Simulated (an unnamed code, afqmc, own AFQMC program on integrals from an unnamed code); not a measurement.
What PBE and CCSD(T) cost for GeSiH3

GeSiH3 has 5 atoms, and is taken here with a charge of +1 and with spin multiplicity 3, which need not be its ground state. A run at the CCSD(T)/def2-QZVPP level (249 basis functions) took 15 s in the unnamed code, on one NVIDIA H100 GPU and 1 thread of an AMD EPYC 7R13 (Zen 3).

Neighbour distances: Ge–Si 2.32 Å, Ge–H 1.55 Å, Si–H 1.52 Å. Single points, computed with the unnamed code. Settings: unrestricted.

Method     Basis                       Energy (hartree)  Correlation energy (hartree)  Wall time  Hardware                                           Notes
PBE        cc-pVDZ (60 functions)      −2367.39297       –                             2.5 s      1 thread, Arm Neoverse V1
r²SCAN     cc-pVDZ (60 functions)      −2367.82055       –                             4.3 s      1 thread, AMD EPYC 7R13 (Zen 3)
HF         cc-pVDZ (60 functions)      −2365.65276       –                             1.8 s      1 thread, Arm Neoverse V1
B3LYP      cc-pVDZ (60 functions)      −2367.92635       –                             3.7 s      1 thread, Arm Neoverse V1
CAM-B3LYP  cc-pVDZ (60 functions)      −2367.97337       –                             4.4 s      1 thread, Arm Neoverse V1
ωB97X-V    cc-pVDZ (60 functions)      −2367.60995       –                             12 s       1 thread, Arm Neoverse V1
B2PLYP     cc-pVDZ (60 functions)      −2367.30919       –                             4.3 s      1 thread, Arm Neoverse V1                          19 frozen orbitals
RPA@PBE    cc-pVDZ (60 functions)      −2365.93747       −0.31945                      3.9 s      1 thread, Arm Neoverse V1                          19 frozen orbitals
CCSD(T)    cc-pVDZ (60 functions)      −2365.83621       −0.18345                      10 s       1 thread, Arm Neoverse V1                          19 frozen orbitals; also forces
CCSD(T)    def2-QZVPP (249 functions)  −2365.97352       −0.22842                      15 s       1 × NVIDIA H100 + 1 thread, AMD EPYC 7R13 (Zen 3)  19 frozen orbitals
CCSDT(Q)   cc-pVDZ (60 functions)      −2365.83815       −0.18538                      57 s       1 thread, Arm Neoverse V1                          19 frozen orbitals

No ratio to PBE/cc-pVDZ is drawn for the higher levels, because of different hardware or settings or searches for a lower state. CCSDT(Q)/cc-pVDZ lies 1.94 millihartree below CCSD(T)/cc-pVDZ.

The geometry is the same as above. Single point, computed with afqmc (an in-house AFQMC program). Settings: cc-pVDZ (60 functions); unrestricted; 10 correlated electrons; integrals made beforehand. AFQMC/CISD (phaseless, with the CISD trial state; statistical error 0.12 millihartree) result: energy −2365.83727 hartree.

The CCSD(T)/def2-QZVPP run was launched with:
    dft run in.yaml --threads 1 --pin off --events-out ev --progress --plain --max-ram 24576MiB --backend cuda --devices 0, --max-vram 18GiB

Times are wall-clock times, each measured once on a host shared with other jobs, which makes it rough. Other jobs may have used the GPU too. The unnamed code was a development build of December 2026, and later builds may differ in speed. Unless noted, its times include a search for a lower state from other starts. The results hold for the settings shown, and need not be converged.
